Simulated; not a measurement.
The cost of calculations on K8Ta7CdO24

The system is a supercell of composition K8Ta7CdO24 with a charge of −3 per cell. A run at the HSE06 level (40 atoms, 1×1×1 shifted k mesh) took 28 s, on one NVIDIA H100 GPU and 2 threads of an AMD EPYC 7R13 (Zen 3).

Cell: 40 atoms, edges of 7.971 Å, angles of 90°, 12.66 Å³ per atom. Single points with forces, populations and analysis of states, run with an electronic-structure code. Settings: a 1×1×1 shifted k mesh; no spin polarisation; symmetry off.

Method  Basis        Gap (eV)  Largest force (eV/Å)  Wall time  Hardware
r²SCAN  PAW, 500 eV  2.44      0.186                 52 s       2 threads, AMD EPYC 7R13 (Zen 3)
HSE06   PAW, 420 eV  3.58      0.446                 28 s       1 × NVIDIA H100 + 2 threads, AMD EPYC 7R13 (Zen 3)

No ratio is drawn from the two times, since the runs differ in hardware and settings.

The HSE06 run was launched with:
    dft run in.yaml --threads 2 --pin off --max-ram 30400MiB --runs-dir r --events-out ev --progress --plain --backend cuda --devices 0, --max-vram 18GiB

Each time is the wall time of a single run on a host shared with other jobs, which makes it rough. Other jobs may have used the GPU too. The times of the program are those of a development build of December 2026. Gaps lie between the cell's highest filled and lowest empty level on the k mesh. The 1×1×1 mesh is coarse, and a denser one would cost more. Results belong to these settings; their convergence is not shown here.
